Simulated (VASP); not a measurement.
# Timings for Ga11P12: LDA, HSE06 and more

The system is a supercell of composition Ga11P12. A run at the HSE06 level (23 atoms, 2×2×2 k mesh) needed 17 min in VASP, with 4 MPI ranks on an Intel Xeon 6975P-C (Granite Rapids).

Cell: 23 atoms, edges of 11.562, 7.708 and 7.708 Å, angles of 60°, 21.12 Å³ per atom. Single points with forces, stress and populations, computed with VASP 6.6.1. Settings: plane waves to 350 eV with PAW (Ga_d, P); a 2×2×2 k mesh; spin-polarised; symmetry off; total moment held. Each run used 4 MPI ranks on an Intel Xeon 6975P-C (Granite Rapids).
- LDA: 2.7 min; largest force 0.099 eV/Å, net moment 1.00 μB
- PBEsol: 2.7 min; largest force 0.308 eV/Å, net moment 3.00 μB
- HSE06 (PRECFOCK = Fast; NKRED = 2): 17 min; largest force 0.301 eV/Å, net moment 1.00 μB

No ratio to LDA is drawn for HSE06, since the runs differ in settings. The time of HSE06 includes a first step with PBE, which took 2.7 min.

Each step of the HSE06 run was launched with `mpirun -np 4 vasp_std > vasp.out`.

Each time is the wall time of a single run on a shared host, where other jobs can slow it. Results belong to these settings; their convergence is not shown here.
